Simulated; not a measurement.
# Timings for Ba7VSn8O24: PBEsol and HSE06

The system is a supercell of composition Ba7VSn8O24 with a charge of +1 per cell. A run at the HSE06 level (40 atoms, 1×1×1 shifted k mesh) finished in 94 s, on one NVIDIA H100 GPU and 2 threads of an AMD EPYC 7R13 (Zen 3). Every run below took under five minutes.

Cell: 40 atoms, edges of 8.244 Å, angles of 90°, 14.01 Å³ per atom. Single point with forces, populations and analysis of states, run with an electronic-structure code. Settings: plane waves to 420 eV with PAW; a 1×1×1 shifted k mesh; no spin polarisation; symmetry off. HSE06 took 94 s on one NVIDIA H100 GPU and 2 threads of an AMD EPYC 7R13 (Zen 3). Result: gap 1.54 eV, largest force 1.175 eV/Å.

The forces show that the atoms are well away from equilibrium.

Starting cell: 40 atoms, edges of 8.244 Å, angles of 90°, 14.01 Å³ per atom. Its atoms' positions may differ from those above. Relaxation of the atoms, computed with an electronic-structure code. Further output: populations. Settings: plane waves to 420 eV with PAW; a 1×1×1 shifted k mesh; spin-polarised; symmetry off. PBEsol took 90 s on one NVIDIA H100 GPU and 2 threads of an AMD EPYC 7R13 (Zen 3). Result: gap 0.73 eV, net moment 2.00 μB.

The HSE06 run was launched with `dft run in.yaml --threads 2 --pin off --max-ram 30400MiB --runs-dir r --events-out ev --progress --plain --backend cuda --devices 0, --max-vram 18GiB`.

Each time is the wall time of a single run on a shared host, where other jobs can slow it. Other jobs may have used the GPU too. The times of the program are those of a development build of December 2026. With spin, its times can include a search for a lower state. Gaps lie between the cell's highest filled and lowest empty level on the k mesh. The 1×1×1 mesh is coarse, and a denser one would cost more. The results hold for the settings shown, and need not be converged.
